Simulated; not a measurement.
# How long does r²SCAN take for C2H3F2?

C2H3F2 (SMILES C=CF.[F-]) has 7 atoms, and is taken here with a charge of −1 and with spin multiplicity 1. A run at the r²SCAN-D4/def2-SVPD level (110 basis functions) finished in 1.0 s, on 2 threads of an Arm Neoverse V2.

Neighbour distances: C–F 1.36 Å, C–C 1.35 Å, C–H 1.08 Å. No bond of normal length joins C2H3F and F, which come within 1.98 Å. Single points, run with an electronic-structure code. Hardware for each run: 2 threads of an Arm Neoverse V2.

| Method | Basis | Energy (hartree) | Wall time | Notes |
| --- | --- | --- | --- | --- |
| r²SCAN-D4 | def2-SVPD (110 functions) | −277.35336 | 1.0 s | no search from other starts |
| HF | STO-3G (23 functions) | −272.26935 | 0.06 s |  |

No ratio is drawn from the two times, since the runs differ in settings.

The r²SCAN-D4/def2-SVPD run was launched with `dft run input.yaml --threads 2 --pin off --max-ram 4350MiB --events-out events.jsonl --progress --plain --runs-dir runs`.

Times are wall-clock times, each measured once on a shared host, where other jobs can slow it. The program was a development build of December 2026, and later builds may differ in speed. Unless noted, its times include a search for a lower state from other starts. The results hold for the settings shown, and need not be converged.
